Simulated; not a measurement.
# C2H9Si at 2 levels of theory: results, times and hardware

C2H9Si has 12 atoms, and is taken here as neutral and with spin multiplicity 2. A geometry optimisation at the PBE0-D4/def2-SVP level (91 basis functions) needed 15 s, on 4 threads of an Arm Neoverse V1. Every run below took under five minutes.

Neighbour distances at the start: Si–C 1.88 Å, Si–H 1.47 to 1.50 Å, C–H 1.09 to 1.10 Å. No bond of normal length joins CH6Si and CH3, which come within 2.31 Å. Geometry optimisation, computed with an electronic-structure code. Settings: def2-SVP (91 functions); unrestricted. PBE0-D4 took 15 s on 4 threads of an Arm Neoverse V1. Result: energy −370.66154 hartree, dipole 0.76 D.

Neighbour distances at the start: Si–C 1.88 Å, Si–H 1.45 to 1.50 Å, C–H 1.09 to 1.10 Å. No bond of normal length joins CH6Si and CH3, which come within 2.38 Å. Geometry optimisation, run with an electronic-structure code. Settings: def2-SVP (91 functions); unrestricted. r²SCAN-D4 took 68 s on 4 threads of an Arm Neoverse N1. Result: energy −370.80698 hartree, dipole 0.83 D.

The PBE0-D4 run was launched with `dft run input.yaml --threads 4 --pin off --max-ram 5120MiB --backend cpu --events-out ev --progress --plain --runs-dir out`.

Times are wall-clock times, each measured once on a shared host, where other jobs can slow it. The times of the program are those of a development build of December 2026. Unless noted, its times include a search for a lower state from other starts. Results belong to these settings; their convergence is not shown here.
